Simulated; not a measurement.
# What PBE and r²SCAN cost for TiRh2Sn

The system is a crystal of composition TiRh2Sn. A relaxation of cell and atoms at the r²SCAN level (4 atoms, 12×12×12 k mesh) needed 97 s, on 1 thread of an Arm Neoverse V2. Every run below took under five minutes.

Starting cell: 4 atoms, space group Fm-3m, edges of 4.496 Å, angles of 60°, 16.06 Å³ per atom. Relaxations of cell and atoms, run with an electronic-structure code. Settings: a 12×12×12 k mesh; no spin polarisation.

| Method | Basis | Relaxed volume (Å³/atom) | Gap (eV) | Wall time | Hardware |
| --- | --- | --- | --- | --- | --- |
| PBE | PAW, 420 eV | 16.04 | none | 37 s | 1 thread, Arm Neoverse V1 |
| r²SCAN | PAW, 500 eV | 15.68 | none | 97 s | 1 thread, Arm Neoverse V2 |

No cost ratio is given, since the runs differ in hardware and settings.

The r²SCAN run was launched with `dft run input.yaml --threads 1 --pin off --max-ram 2560MiB --backend cpu --events-out ev --progress --plain --runs-dir out`.

Times are wall-clock times, each measured once on a host shared with other jobs, which makes it rough. The times of the program are those of a development build of December 2026. Results belong to these settings; their convergence is not shown here.
